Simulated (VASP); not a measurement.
# What PBE and r²SCAN cost for Au3Cu

The system is a crystal of composition Au3Cu. A run at the r²SCAN level (4 atoms, 9×9×9 k mesh) needed 15 min in VASP, with 1 MPI rank on an AMD EPYC (Zen 5).

Cell: 4 atoms, space group I4/mmm, edges of 4.959 Å, angles of 132.7°, 132.7° and 69.2°, 16.18 Å³ per atom. Single points with forces and stress, run with VASP 6.6.1. Settings: a 9×9×9 k mesh; no spin polarisation.
- LDA (plane waves to 600 eV with PAW (Au, Cu); also fields on a grid): 2.9 min with 1 MPI rank on an AMD EPYC (Zen 5); no gap, pressure −8.8 GPa
- PBE (plane waves to 520 eV with PAW (Au, Cu); also fields on a grid): 3.6 min with 1 MPI rank on an Intel Xeon Platinum 8259CL (Cascade Lake); no gap, pressure 3.6 GPa
- r²SCAN (plane waves to 660 eV with PAW (Au, Cu)): 15 min with 1 MPI rank on an AMD EPYC (Zen 5); no gap, pressure 0.0 GPa

No ratio to PBE is drawn for r²SCAN, since the runs differ in hardware and settings. The time of r²SCAN includes a first step with PBE, which took 3.4 min.

Each step of the r²SCAN run was launched with `mpirun -np 1 vasp_std > vasp.out`.

Times are wall-clock times, each measured once on a host shared with other jobs, which makes it rough. Results belong to these settings; their convergence is not shown here.
